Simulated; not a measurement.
# How long does CCSD(T) take for C5H8OSi2?

C5H8OSi2 (SMILES O=CC1=C([SiH3])[SiH2]C=C1) has 16 atoms, and is taken here as neutral and with spin multiplicity 1. A run at the CCSD(T)/def2-SVP level (160 basis functions) finished in 1.9 min, on 2 threads of an Intel Xeon at 2.5 GHz (Skylake/Cascade Lake). Every run below took under five minutes.

Neighbour distances include: Si–C 1.87 to 1.90 Å, C–O 1.21 Å, C–C 1.35 to 1.49 Å, Si–H 1.49 Å. Single points, computed with an electronic-structure code. Each run used 2 threads of an Intel Xeon at 2.5 GHz (Skylake/Cascade Lake).

| Method | Basis | Energy (hartree) | Correlation energy (hartree) | Wall time | Notes |
| --- | --- | --- | --- | --- | --- |
| MP2 | def2-TZVPP (382 functions) | −848.05769 | −1.25178 | 65 s | 16 frozen orbitals |
| CCSD(T) | def2-SVP (160 functions) | −847.43011 | −1.13241 | 1.9 min | 16 frozen orbitals |

No cost ratio is given, since the runs differ in settings.

Another geometry was used too. Neighbour distances include: Si–C 1.88 to 1.91 Å, C–O 1.21 Å, C–C 1.34 to 1.47 Å, Si–H 1.46 to 1.47 Å. Single point, run with an electronic-structure code. Settings: def2-SVP (160 functions); no search from other starts. r²SCAN-D4 took 6.3 s on 2 threads of an Intel Xeon at 2.5 GHz (Skylake/Cascade Lake). Result: energy −848.91557 hartree, HOMO–LUMO gap 2.75 eV.

The CCSD(T)/def2-SVP run was launched with `dft run input.yaml --threads 2 --pin off --max-ram 5220MiB --events-out events.jsonl --progress --plain --runs-dir runs`.

Times are wall-clock times, each measured once on a host shared with other jobs, which makes it rough. The program was a development build of December 2026, and later builds may differ in speed. Unless noted, its times include a search for a lower state from other starts. Results belong to these settings; their convergence is not shown here.
